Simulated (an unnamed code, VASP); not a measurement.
Al16N16: results and run times by method

The system is a slab of composition Al16N16. A run at the HSE06 level (32 atoms, 3×4×1 k mesh) finished in 39 s in the unnamed code, on one NVIDIA H100 GPU and 2 threads of an AMD EPYC 7R13 (Zen 3).

Cell: 32 atoms, edges of 4.984, 3.114 and 32.775 Å, angles of 90°. Single points with forces, populations, fields on a grid and analysis of states, run with the unnamed code. Settings: a 3×4×1 k mesh; no spin polarisation. Each one ran with one NVIDIA H100 GPU and 2 threads of an AMD EPYC 7R13 (Zen 3).

Method  Basis        Gap (eV)  Largest force (eV/Å)  Wall time
r²SCAN  PAW, 500 eV  3.31      0.260                 8.9 s
HSE06   PAW, 420 eV  4.01      0.263                 39 s

No cost ratio is given, since the runs differ in settings.

The cell is the same as above. Single point with forces, stress and fields on a grid, computed with VASP 6.6.1. Settings: plane waves to 520 eV with PAW (Al, N); a 4×6×1 k mesh; no spin polarisation; PBEsol. Result: gap 2.80 eV, largest force 0.029 eV/Å.

The HSE06 run was launched with:
    dft run in.yaml --threads 2 --pin off --max-ram 30400MiB --runs-dir r --events-out ev --progress --plain --backend cuda --devices 0, --max-vram 18GiB

Times are wall-clock times, each measured once on a shared host, where other jobs can slow it. Other jobs may have used the GPU too. The unnamed code was a development build of December 2026, and later builds may differ in speed. Gaps lie between the cell's highest filled and lowest empty level on the k mesh. The results hold for the settings shown, and need not be converged.
